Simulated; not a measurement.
# Timings for LaPd2: PBE and r²SCAN

The system is a crystal of composition LaPd2. A relaxation of cell and atoms at the r²SCAN level (6 atoms, 4×4×4 k mesh) finished in 46 s, on 1 thread of an Arm Neoverse V1. Every run below took under a minute.

Starting cell: 6 atoms, space group Fd-3m, edges of 5.538 Å, angles of 60°, 20.01 Å³ per atom. Relaxation of cell and atoms, computed with an electronic-structure code. Settings: plane waves to 500 eV with PAW; a 4×4×4 k mesh; no spin polarisation. r²SCAN took 46 s on 1 thread of an Arm Neoverse V1. Result: relaxed volume 19.94 Å³/atom, no gap.

Starting cell: 6 atoms, space group Fd-3m, edges of 5.492 Å, angles of 60°, 19.52 Å³ per atom. Relaxation of cell and atoms, computed with an electronic-structure code. Further output: fields on a grid. Settings: plane waves to 420 eV with PAW; a 4×4×4 k mesh; no spin polarisation. PBE took 24 s on 1 thread of an Arm Neoverse V2. Result: relaxed volume 20.37 Å³/atom, no gap.

The r²SCAN run was launched with `dft run input.yaml --threads 1 --pin off --max-ram 2560MiB --backend cpu --events-out ev --progress --plain --runs-dir out`.

Times are wall-clock times, each measured once on a shared host, where other jobs can slow it. The program was a development build of December 2026, and later builds may differ in speed. Results belong to these settings; their convergence is not shown here.
